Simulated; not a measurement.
# What r²SCANh and MP2 cost for C2H6BGaO

C2H6BGaO has 11 atoms, and is taken here with a charge of +1 and with spin multiplicity 2. A run at the MP2/def2-mTZVP level (135 basis functions) needed 14 s, on 4 threads of an Intel Xeon 6975P-C (Granite Rapids). Every run below took under a minute.

Neighbour distances include: Ga–C 2.02 Å, Ga–B 2.14 Å, B–O 1.35 Å, C–C 1.55 Å. Single point with forces, computed with an electronic-structure code. Settings: def2-mTZVP (135 functions); unrestricted. MP2 (13 frozen orbitals) took 14 s on 4 threads of an Intel Xeon 6975P-C (Granite Rapids). Result: energy −2102.49969 hartree, correlation energy −0.71317 hartree.

Another geometry was used too. Neighbour distances include: Ga–C 1.89 Å, Ga–B 2.21 Å, B–O 1.33 Å, C–C 1.73 Å. The geometry need not be a minimum. Single point, run with an electronic-structure code. Settings: 6-31G (75 functions); restricted open-shell. r²SCANh took 1.6 s on 4 threads of an Intel Xeon 6975P-C (Granite Rapids). Result: energy −2103.82228 hartree.

The MP2/def2-mTZVP run was launched with `dft run in.yaml --threads 4 --pin off --events-out ev --progress --plain --max-ram 10444MiB`.

Each time is the wall time of a single run on a shared host, where other jobs can slow it. The times of the program are those of a development build of December 2026. Unless noted, its times include a search for a lower state from other starts. Results belong to these settings; their convergence is not shown here.
